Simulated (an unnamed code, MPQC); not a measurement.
# CH3BO: results and run times by method

CH3BO (SMILES B1CO1) has 6 atoms, and is taken here as neutral and with spin multiplicity 1. A run at the CCSD(T)/def2-TZVPP level (135 basis functions) finished in 8.0 s in the unnamed code, on 2 threads of an Arm Neoverse V1. Every run below took under a minute.

Neighbour distances include: C–O 1.50 Å, B–O 1.33 Å, B–C 1.51 Å, C–H 1.09 Å. Single points, run with the unnamed code. Each run used 2 threads of an Arm Neoverse V1.

| Method | Basis | Energy (hartree) | Correlation energy (hartree) | HOMO–LUMO gap (eV) | Wall time | Notes |
| --- | --- | --- | --- | --- | --- | --- |
| LDA | def2-TZVPP (135 functions) | −138.82201 | – | 5.38 | 0.60 s |  |
| PBE-D4 | def2-TZVPP (135 functions) | −139.84642 | – | – | 0.95 s |  |
| B97M-V | def2-TZVPP (135 functions) | −140.00784 | – | 6.14 | 4.0 s |  |
| r²SCAN-D4 | def2-TZVPP (135 functions) | −139.93928 | – | – | 1.9 s |  |
| B3LYP-D4 | def2-TZVPP (135 functions) | −140.03075 | – | – | 1.2 s |  |
| HSE06-D4 | def2-TZVPP (135 functions) | −139.84621 | – | 7.08 | 1.3 s |  |
| ωB97M-V | def2-TZVPP (135 functions) | −139.96411 | – | – | 3.4 s |  |
| PBE-QIDH | def2-TZVPP (135 functions) | −139.82910 | – | – | 1.9 s | 3 frozen orbitals |
| MP2 | def2-QZVPP (261 functions) | −139.73561 | −0.53485 | – | 5.5 s | 3 frozen orbitals |
| RPA@PBE | def2-TZVPP (135 functions) | −139.97177 | −0.80864 | – | 1.8 s | 3 frozen orbitals |
| CCSD(T) | def2-TZVPP (135 functions) | −139.73225 | −0.53824 | – | 8.0 s | 3 frozen orbitals |

At the same numerical settings on the same kind of machine, PBE-QIDH/def2-TZVPP took about 0.48 times as long as B97M-V/def2-TZVPP, RPA@PBE/def2-TZVPP about 0.45 times and CCSD(T)/def2-TZVPP about 2.0 times. A ratio under one can come from fewer iterations or a quieter host. No ratio to B97M-V/def2-TZVPP is drawn for MP2/def2-QZVPP, since the runs differ in settings.

Another geometry was used too. Neighbour distances include: C–O 1.46 Å, B–O 1.31 Å, B–C 1.51 Å, C–H 1.08 Å. Single points with forces, computed with MPQC 2.3.1. Settings: started from an earlier run. Hardware for each run: 1 thread of an Arm Neoverse V1.

| Method | Basis | Energy (hartree) | HOMO–LUMO gap (eV) | Wall time |
| --- | --- | --- | --- | --- |
| PBE | 6-31G** (57 functions) | −139.78136 | 5.48 | 34 s |
| HF | def2-SVP (57 functions) | −139.02918 | 14.90 | 4.8 s |
| PBE0 | def2-SVP (57 functions) | −139.68913 | 7.91 | 33 s |

No ratio to PBE/6-31G** is drawn for PBE0/def2-SVP, since the runs differ in settings.

The CCSD(T)/def2-TZVPP run was launched with `dft run in.yaml --threads 2 --pin off --events-out ev --progress --plain --max-ram 4352MiB`.

Times are wall-clock times, each measured once on a host shared with other jobs, which makes it rough. The unnamed code was a development build of December 2026, and later builds may differ in speed. Unless noted, its times include a search for a lower state from other starts. The results hold for the settings shown, and need not be converged.
